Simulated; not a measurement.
# Timings for ScPtTl2N3: PBE and r²SCAN

The system is a crystal of composition ScPtTl2N3. A run at the r²SCAN level (7 atoms, 10×10×4 k mesh) took 20 s, on 1 thread of an Intel Xeon 6975P-C (Granite Rapids).

Cell: 7 atoms, space group P4/mmm, edges of 3.456, 3.456 and 8.617 Å, angles of 90°, 14.71 Å³ per atom. Single points with forces and stress, run with an electronic-structure code. Settings: a 10×10×4 k mesh; no spin polarisation. Hardware for each run: 1 thread of an Intel Xeon 6975P-C (Granite Rapids).

| Method | Basis | Gap (eV) | Pressure (GPa) | Largest force (eV/Å) | Wall time | Notes |
| --- | --- | --- | --- | --- | --- | --- |
| PBE | PAW, 420 eV | none | 0.0 | 0.000 | 76 s | also bands on a path, DOS, Bader charges, populations and fields on a grid |
| r²SCAN | PAW, 500 eV | none | −3.6 | 0.097 | 20 s |  |

No cost ratio is given, since the runs differ in settings.

The r²SCAN run was launched with `dft run input.yaml --threads 1 --pin off --max-ram 2560MiB --backend cpu --events-out ev --progress --plain --runs-dir out`.

Times are wall-clock times, each measured once on a shared host, where other jobs can slow it. The times of the program are those of a development build of December 2026. The results hold for the settings shown, and need not be converged.
